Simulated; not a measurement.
C2H8HfO2 at 3 levels of theory: results, times and hardware

C2H8HfO2 has 13 atoms, and is taken here as neutral and with spin multiplicity 3, which need not be its ground state. A run at the CCSD(T)/def2-SVP level (128 basis functions) finished in 3.2 min, on 2 threads of an Arm Neoverse V2. Every run below took under five minutes.

Neighbour distances: Hf–O 1.93 Å, Hf–C 2.41 Å, O–H 0.95 Å, C–H 1.09 to 1.11 Å. Single points, run with an electronic-structure code. Settings: unrestricted; core potential. Each run used 2 threads of an Arm Neoverse V2.

Method   Basis                       Energy (hartree)  Correlation energy (hartree)  Wall time  Notes
MP2      def2-TZVPP (292 functions)  −278.88562        −1.16294                      31 s       4 frozen orbitals
CCSD(T)  def2-SVP (128 functions)    −278.38657        −0.96062                      3.2 min    4 frozen orbitals

No cost ratio is given, since the runs differ in settings.

Another geometry was used too. Neighbour distances: Hf–O 1.93 Å, Hf–C 2.22 Å, O–H 0.95 Å, C–H 1.10 to 1.11 Å. Single point, computed with an electronic-structure code. Settings: def2-SVPD (185 functions); unrestricted; core potential. PBE0 took 17 s on 2 threads of an Arm Neoverse V2. Result: energy −279.01168 hartree.

The CCSD(T)/def2-SVP run was launched with:
    dft run input.yaml --threads 2 --pin off --max-ram 6090MiB --events-out events.jsonl --progress --plain --runs-dir runs

Times are wall-clock times, each measured once on a host shared with other jobs, which makes it rough. The times of the program are those of a development build of December 2026. Unless noted, its times include a search for a lower state from other starts. The results hold for the settings shown, and need not be converged.
